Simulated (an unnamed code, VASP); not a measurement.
# LiAlO2 at 10 levels of theory: results, times and hardware

The system is a crystal of composition LiAlO2.

Cell: 4 atoms, space group R-3m, edges of 4.989 Å, angles of 32.6°, 7.99 Å³ per atom. Single points, run with the unnamed code. Settings: no spin polarisation.

| Method | Basis | k mesh | Gap (eV) | Pressure (GPa) | Largest force (eV/Å) | Wall time | Hardware | Notes |
| --- | --- | --- | --- | --- | --- | --- | --- | --- |
| PBE | PAW, 420 eV | 10×10×10 | 6.55 | 6.3 | 0.302 | 4.2 s | 2 threads, Arm Neoverse N1 | also forces, stress and bands on a path |
| r²SCAN | PAW, 500 eV | 10×10×10 | 7.47 | 0.0 | 0.000 | 9.4 s | 2 threads, Arm Neoverse N1 | also forces, stress, bands on a path and fields on a grid |
| HF | PAW, 420 eV | 8×8×8 | 17.93 | −4.4 | 0.578 | 4.2 min | 2 threads, Arm Neoverse N1 | also forces, stress and bands on a path |
| HSE06 | PAW, 420 eV | 8×8×8 | 8.46 | −0.7 | 0.045 | 4.0 min | 2 threads, Arm Neoverse N1 | also forces, stress and bands on a path |
| PBE0 | PAW, 420 eV | 8×8×8 | 9.21 | −0.7 | 0.048 | 3.9 min | 2 threads, Arm Neoverse N1 | also forces, stress and bands on a path |
| G₀W₀@LDA | PAW, 420 eV | 6×6×6 | 9.37 | – | – | 3.0 min | 2 threads, Intel Xeon Platinum 8259CL (Cascade Lake) | 120 empty bands; screening to 140 eV; contour deformation |
| G₀W₀@PBE | PAW, 420 eV | 8×8×8 | 9.06 | – | – | 6.1 min | 2 threads, Intel Xeon Platinum 8259CL (Cascade Lake) | 51 empty bands; screening to 80 eV; contour deformation |
| G₀W₀@r²SCAN | PAW, 500 eV | 6×6×6 | 9.84 | – | – | 3.1 min | 2 threads, Intel Xeon Platinum 8259CL (Cascade Lake) | 120 empty bands; screening to 140 eV; contour deformation |

With matching settings and hardware, PBE0 took about as long as HF. No ratio to HF is drawn for G₀W₀@LDA, G₀W₀@PBE or G₀W₀@r²SCAN, since the runs differ in hardware and settings. The 9.37 eV of G₀W₀@LDA is a quasiparticle gap; its starting point has 6.56 eV.

Another cell: 4 atoms, space group R-3m, edges of 4.974 Å, angles of 32.6°, 7.95 Å³ per atom. Single points, run with VASP 6.6.1. Settings: plane waves to 450 eV with PAW (Al_GW, Li_GW, O_GW); a 6×6×6 k mesh; no spin polarisation. Each run used 1 MPI rank on an Intel Xeon 6975P-C (Granite Rapids).

| Method | Gap (eV) | Lowest direct exciton (eV) | Largest force (eV/Å) | Notes |
| --- | --- | --- | --- | --- |
| PBE | 6.66 | – | 0.245 | also forces, stress and fields on a grid |
| G₀W₀+BSE@PBE | 9.23 | 8.35 | – | 115 bands; screening to 100 eV; BSE over 4 filled and 6 empty bands; PRECFOCK = Fast in GW |

The 9.23 eV of G₀W₀+BSE@PBE is a quasiparticle gap; its starting point has 6.66 eV. The exciton of G₀W₀+BSE@PBE is to be compared with that run's direct quasiparticle gap of 9.27 eV.

Starting cell: 4 atoms, space group R-3m, edges of 4.989 Å, angles of 32.6°, 7.99 Å³ per atom. Relaxation of cell and atoms, run with the unnamed code. Settings: plane waves to 420 eV with PAW; a 6×6×6 k mesh; no spin polarisation. HSE06 took 2.3 min on 2 threads of an Arm Neoverse N1. Result: relaxed volume 7.97 Å³/atom, gap 8.54 eV.

Starting cell: 4 atoms, space group R-3m, edges of 5.054 Å, angles of 32.5°, 8.27 Å³ per atom. Relaxations of cell and atoms, run with the unnamed code. Further output: fields on a grid. Settings: a 10×10×10 k mesh; no spin polarisation. Each run used 2 threads of an Arm Neoverse N1.

| Method | Basis | Relaxed volume (Å³/atom) | Gap (eV) | Wall time |
| --- | --- | --- | --- | --- |
| PBEsol | PAW, 420 eV | 8.04 | 6.37 | 21 s |
| r²SCAN | PAW, 500 eV | 7.99 | 7.47 | 36 s |

No ratio is drawn from the two times, since the runs differ in settings.

Each step of the G₀W₀+BSE@PBE run was launched with `mpirun -np 1 vasp_std > vasp.out`.

Each time is the wall time of a single run on a shared host, where other jobs can slow it. The unnamed code was a development build of December 2026, and later builds may differ in speed. Gaps are read on the k mesh, which can miss the band edges. The results hold for the settings shown, and need not be converged.
